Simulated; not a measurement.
# How long does CCSDT(Q) take for GeSiH4?

GeSiH4 has 6 atoms, and is taken here as neutral and with spin multiplicity 3, which need not be its ground state. A run at the CCSDT(Q)/cc-pVDZ level (65 basis functions) needed 78 s, on 1 thread of an Intel Xeon Platinum 8259CL (Cascade Lake).

Neighbour distances: Ge–H 1.53 Å. No bond of normal length joins GeH3, H and Si, which come within 1.78 Å. The geometry need not be a minimum. Single points, computed with an electronic-structure code. Settings: cc-pVDZ (65 functions). Each run used 1 thread of an Intel Xeon Platinum 8259CL (Cascade Lake).

| Method | Energy (hartree) | Correlation energy (hartree) | Dipole (D) | Wall time | Notes |
| --- | --- | --- | --- | --- | --- |
| PBE | −2368.23321 | – | – | 70 s | unrestricted |
| r²SCAN | −2368.66262 | – | 3.10 | 2.3 min | unrestricted; also forces |
| HF | −2366.45541 | – | – | 10 s | unrestricted |
| B3LYP | −2368.77565 | – | – | 42 s | unrestricted |
| CAM-B3LYP | −2368.81797 | – | – | 12 s | unrestricted |
| ωB97X-V | −2368.45155 | – | – | 27 s | unrestricted |
| B2PLYP | −2368.14773 | – | – | 8.0 s | 19 frozen orbitals; unrestricted |
| MP2 | −2366.63274 | −0.19808 | – | 1.4 s | 14 frozen orbitals; restricted open-shell; no search from other starts |
| RPA@PBE | −2366.79851 | −0.38374 | – | 2.3 min | 19 frozen orbitals; unrestricted |
| MRCISD+Q(4,4) | −2366.67842 | – | – | 10 s | frozen core; restricted open-shell |
| CCSD(T) | −2366.67767 | −0.22226 | – | 26 s | 19 frozen orbitals; unrestricted; also forces |
| CCSDT(Q) | −2366.67938 | −0.22397 | – | 78 s | 19 frozen orbitals; unrestricted |

No ratio to PBE is drawn for the higher levels, because of different settings or searches for a lower state. CCSDT(Q) lies 1.71 millihartree below CCSD(T).

The CCSDT(Q) run was launched with `dft run in.yaml --threads 1 --pin off --events-out ev --progress --plain --max-ram 2393MiB`.

Times are wall-clock times, each measured once on a host shared with other jobs, which makes it rough. The times of the program are those of a development build of December 2026. Unless noted, its times include a search for a lower state from other starts. The results hold for the settings shown, and need not be converged.
